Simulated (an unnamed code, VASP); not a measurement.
# BN: results and run times by method

The system is a crystal of composition BN. A run at the G₀W₀@HSE06 level (8 atoms, 4×6×4 k mesh) took 36 s in the unnamed code, on one NVIDIA H100 GPU and 2 threads of an AMD EPYC 7R13 (Zen 3).

Cell: 8 atoms, space group Pnma, edges of 4.880, 2.591 and 4.292 Å, angles of 90°, 6.78 Å³ per atom. Single points, run with the unnamed code. Settings: no spin polarisation.

| Method | Basis | k mesh | Gap (eV) | Pressure (GPa) | Largest force (eV/Å) | Wall time | Hardware | Notes |
| --- | --- | --- | --- | --- | --- | --- | --- | --- |
| PBE | PAW, 420 eV | 6×10×6 | 5.67 | −0.2 | 0.058 | 1.4 s | 4 threads, Arm Neoverse V2 | also forces and stress |
| r²SCAN | PAW, 500 eV | 6×10×6 | 6.18 | −4.8 | 0.078 | 5.2 s | 2 threads, AMD EPYC 7R13 (Zen 3) | also forces, stress and bands on a path |
| HSE06 | PAW, 420 eV | 4×8×4 | 7.21 | −7.8 | 0.148 | 47 s | 1 × NVIDIA H100 + 2 threads, AMD EPYC 7R13 (Zen 3) | also forces, stress and bands on a path |
| PBE0 | PAW, 420 eV | 4×8×4 | 7.97 | −7.9 | 0.146 | 39 s | 1 × NVIDIA H100 + 2 threads, AMD EPYC 7R13 (Zen 3) | also forces, stress and bands on a path |
| G₀W₀@HSE06 | PAW, 420 eV | 4×6×4 | 7.81 | – | – | 36 s | 1 × NVIDIA H100 + 2 threads, AMD EPYC 7R13 (Zen 3) | 123 empty bands; screening to 100 eV; contour deformation |
| G₀W₀@PBEsol | PAW, 420 eV | 4×6×4 | 7.49 | – | – | 17 s | 1 × NVIDIA H100 + 2 threads, AMD EPYC 7R13 (Zen 3) | 273 empty bands; screening to 170 eV; contour deformation |

No ratio to PBE is drawn for the higher levels, since the runs differ in hardware and settings. The 7.81 eV of G₀W₀@HSE06 is a quasiparticle gap; its starting point has 7.21 eV.

The cell is the same as above. Single points, computed with VASP 6.6.1. Settings: no spin polarisation.

| Method | Basis | k mesh | Gap (eV) | Pressure (GPa) | Largest force (eV/Å) | Hardware | Notes |
| --- | --- | --- | --- | --- | --- | --- | --- |
| PBE | PAW (B, N), 520 eV | 6×10×6 | 5.67 | 0.0 | 0.068 | 1 MPI rank, Intel Xeon Platinum 8259CL (Cascade Lake) | also forces and stress |
| r²SCAN | PAW (B, N), 520 eV | 4×7×5 | 6.27 | −3.9 | 0.096 | 1 MPI rank, Intel Xeon Platinum 8488C (Sapphire Rapids) | also forces, stress and fields on a grid |
| G₀W₀@PBEsol | PAW (B_GW, N_GW), 500 eV | 4×6×4 | 7.21 | – | – | 1 MPI rank, Intel Xeon Platinum 8259CL (Cascade Lake) | 139 bands; screening to 100 eV; PRECFOCK = Fast |

The 7.21 eV of G₀W₀@PBEsol is a quasiparticle gap; its starting point has 5.64 eV.

Each step of the G₀W₀@PBEsol (VASP) run was launched with `mpirun -np 1 vasp_std > vasp.out`.

Each time is the wall time of a single run on a host shared with other jobs, which makes it rough. Other jobs may have used the GPU too. The times of the unnamed code are those of a development build of December 2026. Gaps are read on the k mesh, which can miss the band edges. The results hold for the settings shown, and need not be converged.
